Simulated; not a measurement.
C2H4BN at 6 levels of theory: results, times and hardware

C2H4BN (SMILES CN1B=C1) has 8 atoms, and is taken here as neutral and with spin multiplicity 1. A run at the CCSD(T)/def2-TZVPP level (180 basis functions) needed 59 s, on 2 threads of an Intel Xeon at 2.5 GHz. Every run below took under a minute.

Neighbour distances: C–N 1.27 to 1.43 Å, B–N 1.52 Å, B–C 1.60 Å, C–H 1.09 Å. Single points, computed with an electronic-structure code. Settings: def2-TZVPP (180 functions). Hardware for each run: 2 threads of an Intel Xeon at 2.5 GHz.

Method     Energy (hartree)  Correlation energy (hartree)  HOMO–LUMO gap (eV)  Wall time  Notes
PBE-D4     −157.91954        –                             –                   6.0 s
r²SCAN-D4  −158.02850        –                             –                   7.0 s
B3LYP-D4   −158.14379        –                             –                   6.5 s
PBE0-D4    −157.93387        –                             3.27                5.5 s
ωB97M-V    −158.06336        –                             –                   14 s
CCSD(T)    −157.77993        −0.66555                      –                   59 s       4 frozen orbitals

At the same numerical settings on the same kind of machine, r²SCAN-D4 took about 1.2 times as long as PBE-D4, ωB97M-V about 2.3 times and CCSD(T) about 9.7 times.

The CCSD(T) run was launched with:
    dft run in.yaml --threads 2 --pin off --events-out ev --progress --plain --max-ram 4352MiB

Each time is the wall time of a single run on a shared host, where other jobs can slow it. The times of the program are those of a development build of December 2026. Unless noted, its times include a search for a lower state from other starts. The results hold for the settings shown, and need not be converged.
